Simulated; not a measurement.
SiP2 at 3 levels of theory: results, times and hardware

The system is a crystal of composition SiP2. A run at the HSE06 level (12 atoms, 4×4×4 k mesh) finished in 7.2 min, on 8 threads of an Intel Xeon Platinum 8488C (Sapphire Rapids).

Cell: 12 atoms, space group Pa-3, edges of 5.704 Å, angles of 90°, 15.47 Å³ per atom. Single points with analysis of states, computed with an electronic-structure code. Settings: no spin polarisation.

Method  Basis        k mesh    Gap (eV)  Wall time  Hardware
PBE     PAW, 420 eV  4×4×4     none      3.4 s      8 threads, Intel Xeon Platinum 8488C (Sapphire Rapids)
r²SCAN  PAW, 500 eV  10×10×10  none      2.3 min    4 threads, AMD EPYC 7R43 (Zen 3)
HSE06   PAW, 420 eV  4×4×4     none      7.2 min    8 threads, Intel Xeon Platinum 8488C (Sapphire Rapids)
HSE06   PAW, 420 eV  6×6×6     none      32 min     16 threads, Intel Xeon Platinum 8259CL (Cascade Lake)

On like hardware and at like settings, HSE06 (4×4×4 mesh) took about 130 times as long as PBE. No ratio to PBE is drawn for r²SCAN or HSE06 (6×6×6 mesh), since the runs differ in hardware and settings.

Starting cell: 12 atoms, space group Pa-3, edges of 5.681 Å, angles of 90°, 15.28 Å³ per atom. Relaxations of cell and atoms, computed with an electronic-structure code. Settings: no spin polarisation. Hardware for each run: 4 threads of an Arm Neoverse V2.

Method  Basis                         k mesh  Relaxed volume (Å³/atom)  Gap (eV)  Wall time
PBE     PAW, 420 eV                   4×4×4   15.78                     none      5.3 s
r²SCAN  PAW (an earlier set), 500 eV  6×6×6   15.65                     none      23 s

No cost ratio is given, since the runs differ in settings.

The HSE06 (4×4×4 mesh) run was launched with:
    dft run input.yaml --threads 8 --pin off --max-ram 22528MiB --backend cpu --events-out ev --progress --plain --runs-dir out

Each time is the wall time of a single run on a host shared with other jobs, which makes it rough. The program was a development build of December 2026, and later builds may differ in speed. The results hold for the settings shown, and need not be converged.
